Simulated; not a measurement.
# Mg24NF47 at 2 levels of theory: results, times and hardware

The system is a supercell of composition Mg24NF47 with a charge of −2 per cell. A run at the HSE06 level (72 atoms, 1×1×1 shifted k mesh) needed 12 s, on one NVIDIA GB200 GPU and 8 threads of an Arm Neoverse V2.

Cell: 72 atoms, edges of 9.277, 9.277 and 9.187 Å, angles of 90°, 10.98 Å³ per atom. Single point with forces, populations and analysis of states, run with an electronic-structure code. Settings: plane waves to 420 eV with PAW; a 1×1×1 shifted k mesh; no spin polarisation; symmetry off. HSE06 took 12 s on one NVIDIA GB200 GPU and 8 threads of an Arm Neoverse V2. Result: gap 4.36 eV, largest force 0.164 eV/Å.

Starting cell: 72 atoms, edges of 9.277, 9.277 and 9.187 Å, angles of 90°, 10.98 Å³ per atom. Its atoms' positions may differ from those above. Relaxation of the atoms, computed with an electronic-structure code. Further output: populations. Settings: plane waves to 420 eV with PAW; a 1×1×1 shifted k mesh; no spin polarisation; symmetry off. PBEsol took 11 s on one NVIDIA GB200 GPU and 8 threads of an Arm Neoverse V2. Result: gap 2.88 eV.

The HSE06 run was launched with `dft run in.yaml --threads 8 --pin off --max-ram 118750MiB --runs-dir r --events-out ev --progress --plain --backend cuda --devices 0, --max-vram 170GiB`.

Times are wall-clock times, each measured once on a host shared with other jobs, which makes it rough. Other jobs may have used the GPU too. The times of the program are those of a development build of December 2026. Gaps lie between the cell's highest filled and lowest empty level on the k mesh. The results hold for the settings shown, and need not be converged.
